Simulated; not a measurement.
# How long does r²SCAN take for CH4CdO?

CH4CdO has 7 atoms, and is taken here as neutral and with spin multiplicity 1. A run at the r²SCAN-D4/def2-SVP level (79 basis functions) took 1.4 s, on 2 threads of an Arm Neoverse V2. Every run below took under ten seconds.

Neighbour distances: Cd–C 2.15 Å, O–H 0.96 to 1.00 Å, C–H 1.12 Å. No bond of normal length joins CH2Cd and H2O, which come within 2.00 Å. Single points, computed with an electronic-structure code. Each one ran with 2 threads of an Arm Neoverse V2.

| Method | Basis | Energy (hartree) | HOMO–LUMO gap (eV) | Wall time | Notes |
| --- | --- | --- | --- | --- | --- |
| r²SCAN-D4 | def2-SVP (79 functions) | −283.25214 | 1.71 | 1.4 s | no search from other starts; core potential |
| HF | STO-3G (41 functions) | −5524.94974 | – | 0.28 s |  |

No cost ratio is given, since the runs differ in settings.

The r²SCAN-D4/def2-SVP run was launched with `dft run input.yaml --threads 2 --pin off --max-ram 5220MiB --events-out events.jsonl --progress --plain --runs-dir runs`.

Each time is the wall time of a single run on a shared host, where other jobs can slow it. The program was a development build of December 2026, and later builds may differ in speed. Unless noted, its times include a search for a lower state from other starts. The results hold for the settings shown, and need not be converged.
